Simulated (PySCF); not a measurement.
# How long does ωB97X take for C7H12?

C7H12 has 19 atoms, and is taken here with a charge of −1 and with spin multiplicity 2. A run at the ωB97X-D3(BJ)/ma-def2-TZVP level (317 basis functions) needed 46 s in PySCF, on 1 thread of an Intel Xeon 6975P-C (Granite Rapids).

Neighbour distances: C–C 1.21 to 1.53 Å, C–H 1.10 Å. Single points, run with PySCF 2.14.0 (with in-house routines). Settings: unrestricted; density fitting. Each run used 1 thread of an Intel Xeon 6975P-C (Granite Rapids).
- BLYP-D3(BJ) (def2-SV(P), 122 functions): 15 s; energy −273.44886 hartree
- OPBE (ma-def2-TZVP, 317 functions): 61 s; energy −273.87349 hartree
- ωB97X-D3(BJ) (ma-def2-TZVP, 317 functions): 46 s; energy −274.13233 hartree

With matching settings and hardware, ωB97X-D3(BJ)/ma-def2-TZVP took about 0.74 times as long as OPBE/ma-def2-TZVP. A ratio under one can come from fewer iterations or a quieter host. The highest filled level lies above zero in at least one run, where the extra charge is then held only by the finite basis.

Each time is the wall time of a single run on a shared host, where other jobs can slow it. The results hold for the settings shown, and need not be converged.
